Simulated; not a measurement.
# What PBE0 and ωB97M-V cost for C2H4AlNO

C2H4AlNO has 9 atoms, and is taken here with a charge of +1 and with spin multiplicity 2. A run at the ωB97M-V/cc-pVTZ level (210 basis functions) needed 4.4 min, on 2 threads of an Arm Neoverse V1.

Neighbour distances include: Al–O 1.92 Å, Al–C 1.77 Å, C–O 1.54 to 1.60 Å, C–N 1.20 Å. The geometry need not be a minimum. Single point with forces, computed with an electronic-structure code. Settings: cc-pVTZ (210 functions); unrestricted. ωB97M-V took 4.4 min on 2 threads of an Arm Neoverse V1. Result: energy −450.48332 hartree.

Another geometry was used too. Neighbour distances include: Al–O 2.11 Å, Al–C 1.97 Å, C–O 1.43 to 1.67 Å, C–N 1.27 Å. The geometry need not be a minimum. Single point with forces, run with an electronic-structure code. Settings: def2-mTZVP (115 functions); unrestricted. PBE0-D4 took 14 s on 2 threads of an Arm Neoverse V1. Result: energy −450.26960 hartree.

The ωB97M-V/cc-pVTZ run was launched with `dft run in.yaml --threads 2 --pin off --events-out ev --progress --plain --max-ram 4352MiB`.

Each time is the wall time of a single run on a shared host, where other jobs can slow it. The times of the program are those of a development build of December 2026. Unless noted, its times include a search for a lower state from other starts. The results hold for the settings shown, and need not be converged.
